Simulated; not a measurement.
# The cost of calculations on Ga2NH3ClF

Ga2NH3ClF has 8 atoms, and is taken here as neutral and with spin multiplicity 3, which need not be its ground state. A run at the PBE0/def2-TZVPD level (258 basis functions) finished in 20 s, on 2 threads of an Intel Xeon 6975P-C (Granite Rapids). Every run below took under a minute.

Neighbour distances include: Ga–Cl 2.20 Å, Ga–F 1.93 to 2.05 Å, Ga–N 1.98 to 2.23 Å, Ga–H 1.56 Å. Single point, computed with an electronic-structure code. Settings: def2-TZVPD (258 functions); unrestricted. PBE0 took 20 s on 2 threads of an Intel Xeon 6975P-C (Granite Rapids). Result: energy −4465.63582 hartree.

Another geometry was used too. Neighbour distances include: Ga–Cl 2.17 Å, Ga–F 1.92 to 2.03 Å, Ga–N 1.96 to 2.18 Å, Ga–H 1.55 Å. Single point, computed with an electronic-structure code. Settings: def2-SVP (125 functions); unrestricted; no search from other starts. r²SCAN-D4 took 2.8 s on 2 threads of an Intel Xeon 6975P-C (Granite Rapids). Result: energy −4465.50901 hartree.

The PBE0/def2-TZVPD run was launched with `dft run input.yaml --threads 2 --pin off --max-ram 4350MiB --events-out events.jsonl --progress --plain --runs-dir runs`.

Each time is the wall time of a single run on a shared host, where other jobs can slow it. The times of the program are those of a development build of December 2026. Unless noted, its times include a search for a lower state from other starts. The results hold for the settings shown, and need not be converged.
